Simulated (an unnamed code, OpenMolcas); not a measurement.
Timings for C5H8O2: PBE, CCSD(T) and more

C5H8O2 has 15 atoms, and is taken here with a charge of +1 and with spin multiplicity 2. A run at the CCSD(T)/def2-SVP level (138 basis functions) finished in 65 s in the unnamed code, on 8 threads of an Arm Neoverse V2.

Neighbour distances: C–O 1.20 Å, C–C 1.49 to 1.55 Å, C–H 1.10 Å. Single points, run with the unnamed code. Settings: def2-SVP (138 functions); unrestricted. Each run used 8 threads of an Arm Neoverse V2.

Method   Energy (hartree)  Correlation energy (hartree)  Wall time  Notes
PBE      −344.80540        –                             2.0 s
SVWN5    −342.33203        –                             1.0 s
r²SCAN   −345.01756        –                             4.5 s
HF       −343.14413        –                             4.2 s
B3LYP    −345.20475        –                             1.8 s
PBE0-D4  −344.81678        –                             1.6 s
ωB97M-V  −345.04037        –                             18 s
B2PLYP   −344.84021        –                             6.9 s      7 frozen orbitals
MP2      −344.13515        −0.99101                      4.2 s      7 frozen orbitals
RPA@PBE  −344.72336        −1.67790                      2.8 s      7 frozen orbitals
CCSD(T)  −344.25131        −1.10718                      65 s       7 frozen orbitals

No ratio to PBE is drawn for the higher levels, because of different settings or searches for a lower state. MP2 gives 90 % of the correlation energy of CCSD(T). The T1 diagnostic reaches 0.045, so coupled cluster is less dependable here than usual.

Another geometry was used too. Neighbour distances: C–O 1.20 Å, C–C 1.50 to 1.52 Å, C–H 1.09 Å. Single points, run with OpenMolcas 26.06. Settings: 6-31G* (114 functions); unrestricted. Hardware for each run: 1 thread of an Arm Neoverse V1.

Method  Energy (hartree)
PBE     −345.04959
r²SCAN  −345.26536
HF      −343.40857
B3LYP   −345.45299

The CCSD(T)/def2-SVP run was launched with:
    dft run in.yaml --threads 8 --pin off --max-ram 17400MiB --events-out events.jsonl --progress --plain --runs-dir runs

Times are wall-clock times, each measured once on a host shared with other jobs, which makes it rough. The times of the unnamed code are those of a development build of December 2026. Unless noted, its times include a search for a lower state from other starts. The results hold for the settings shown, and need not be converged.
